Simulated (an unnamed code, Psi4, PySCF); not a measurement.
# The cost of calculations on WCl6

WCl6 (SMILES [Cl][W]([Cl])([Cl])([Cl])([Cl])[Cl]) has 7 atoms, and is taken here as neutral and with spin multiplicity 1. A run at the CCSD(T)/def2-TZVPP level (308 basis functions) needed 26 s in the unnamed code, on one NVIDIA H100 GPU and 2 threads of an AMD EPYC 7R13 (Zen 3).

Neighbour distances: W–Cl 2.29 Å. Single points, run with the unnamed code. Settings: core potential. Each run used one NVIDIA H100 GPU and 2 threads of an AMD EPYC 7R13 (Zen 3).

| Method | Basis | Energy (hartree) | Correlation energy (hartree) | HOMO–LUMO gap (eV) | Wall time | Notes |
| --- | --- | --- | --- | --- | --- | --- |
| LDA | def2-TZVPP (308 functions) | −2819.66475 | – | 2.18 | 4.6 s |  |
| BLYP-D4 | def2-TZVPP (308 functions) | −2828.65188 | – | 2.18 | 7.0 s |  |
| B97M-V | def2-TZVPP (308 functions) | −2827.93172 | – | 2.56 | 9.5 s |  |
| r²SCAN-D4 | def2-TZVPP (308 functions) | −2828.51583 | – | 2.47 | 10 s | also forces |
| HSE06-D4 | def2-TZVPP (308 functions) | −2827.68055 | – | 3.25 | 6.5 s |  |
| PBE0-D4 | def2-TZVPP (308 functions) | −2827.72629 | – | 4.01 | 7.0 s |  |
| ωB97X-V | def2-TZVPP (308 functions) | −2828.15865 | – | 8.14 | 9.5 s |  |
| B2PLYP | def2-TZVPP (308 functions) | −2827.73839 | – | – | 8.0 s | 30 frozen orbitals |
| MP2 | def2-QZVPP (501 functions) | −2825.57749 | −1.86757 | – | 14 s | 30 frozen orbitals |
| RPA@PBE | def2-TZVPP (308 functions) | −2826.08575 | −2.58407 | – | 9.0 s | 30 frozen orbitals |
| CCSD(T) | def2-TZVPP (308 functions) | −2825.43449 | −1.80321 | – | 26 s | 30 frozen orbitals |

No ratio to LDA/def2-TZVPP is drawn for the higher levels, because of different settings or a GPU on a shared host.

The geometry is the same as above. Single points, computed with Psi4 1.11. Settings: def2-SVP (140 functions); core potential.

| Method | Energy (hartree) | Correlation energy (hartree) | HOMO–LUMO gap (eV) | Hardware | Notes |
| --- | --- | --- | --- | --- | --- |
| PBE | −2826.59552 | – | 2.21 | 1 thread, Intel Xeon 6975P-C (Granite Rapids) |  |
| r²SCAN | −2827.54906 | – | 2.43 | 1 thread, Intel Xeon Platinum 8259CL (Cascade Lake) | also forces |
| HF | −2822.64358 | – | 9.84 | 1 thread, Intel Xeon 6975P-C (Granite Rapids) | also forces |
| B3LYP | −2827.74930 | – | 3.57 | 1 thread, Intel Xeon Platinum 8259CL (Cascade Lake) | also forces |
| B2PLYP | −2826.61156 | – | – | 1 thread, Intel Xeon 6975P-C (Granite Rapids) | 30 frozen orbitals; density fitting for correlation |
| MP2 | −2823.86845 | −1.22487 | – | 1 thread, Intel Xeon 6975P-C (Granite Rapids) | 30 frozen orbitals |
| MP3 | −2823.82744 | −1.18387 | – | 1 thread, Intel Xeon Platinum 8259CL (Cascade Lake) | 30 frozen orbitals |
| CCSD | −2823.86169 | −1.21811 | – | 1 thread, Intel Xeon 6975P-C (Granite Rapids) | 30 frozen orbitals |

MP2 gives 101 % of the correlation energy of CCSD.

Neighbour distances: W–Cl 2.29 Å. Single points, run with PySCF 2.14.0. Settings: density fitting; core potential. Each one ran with 4 threads of an Intel Xeon Platinum 8375C (Ice Lake).

| Method | Basis | Energy (hartree) | Correlation energy (hartree) | HOMO–LUMO gap (eV) | Notes |
| --- | --- | --- | --- | --- | --- |
| PBE-D4 | def2-TZVPP (308 functions) | −2827.59121 | – | 2.22 |  |
| r²SCAN-D4 | def2-TZVPP (308 functions) | −2828.51621 | – | 2.47 |  |
| ωB97M-V | def2-TZVPP (308 functions) | −2828.38978 | – | 8.01 |  |
| PBE-QIDH | def2-TZVPP (308 functions) | −2827.11258 | – | – | 30 frozen orbitals |
| MP2 | def2-TZVPP (308 functions) | −2825.32194 | −1.69088 | – | 30 frozen orbitals |
| CCSD(T) | def2-SVP (140 functions) | −2823.92227 | −1.27892 | – | 30 frozen orbitals |

The CCSD(T)/def2-TZVPP run was launched with `dft run in.yaml --threads 2 --pin off --events-out ev --progress --plain --max-ram 32768MiB --backend cuda --devices 0, --max-vram 18GiB`.

Each time is the wall time of a single run on a shared host, where other jobs can slow it. Other jobs may have used the GPU too. The unnamed code was a development build of December 2026, and later builds may differ in speed. Unless noted, its times include a search for a lower state from other starts. The results hold for the settings shown, and need not be converged.
